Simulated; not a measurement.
# Zn31BS31 at 2 levels of theory: results, times and hardware

The system is a supercell of composition Zn31BS31. A run at the HSE06 level (63 atoms, 1×1×1 shifted k mesh) took 42 s, on one NVIDIA GB200 GPU and 8 threads of an Arm Neoverse V2. Every run below took under a minute.

Cell: 63 atoms, edges of 10.713 Å, angles of 90°, 19.51 Å³ per atom. Single points with forces, populations and analysis of states, run with an electronic-structure code. Settings: a 1×1×1 shifted k mesh; spin-polarised; symmetry off. Each run used one NVIDIA GB200 GPU and 8 threads of an Arm Neoverse V2.

| Method | Basis | Gap (eV) | Largest force (eV/Å) | Net moment (μB) | Wall time |
| --- | --- | --- | --- | --- | --- |
| r²SCAN | PAW, 500 eV | 0.71 | 0.067 | 1.00 | 6.5 s |
| HSE06 | PAW, 420 eV | – | 0.222 | – | 42 s |

No ratio is drawn from the two times, since the runs differ in settings. At one k point in this cell, the results of HSE06 may be off.

The HSE06 run was launched with `dft run in.yaml --threads 8 --pin off --max-ram 118750MiB --runs-dir r --events-out ev --progress --plain --backend cuda --devices 0, --max-vram 170GiB`.

Times are wall-clock times, each measured once on a shared host, where other jobs can slow it. Other jobs may have used the GPU too. The program was a development build of December 2026, and later builds may differ in speed. With spin, its times can include a search for a lower state. Gaps lie between the cell's highest filled and lowest empty level on the k mesh. Results belong to these settings; their convergence is not shown here.
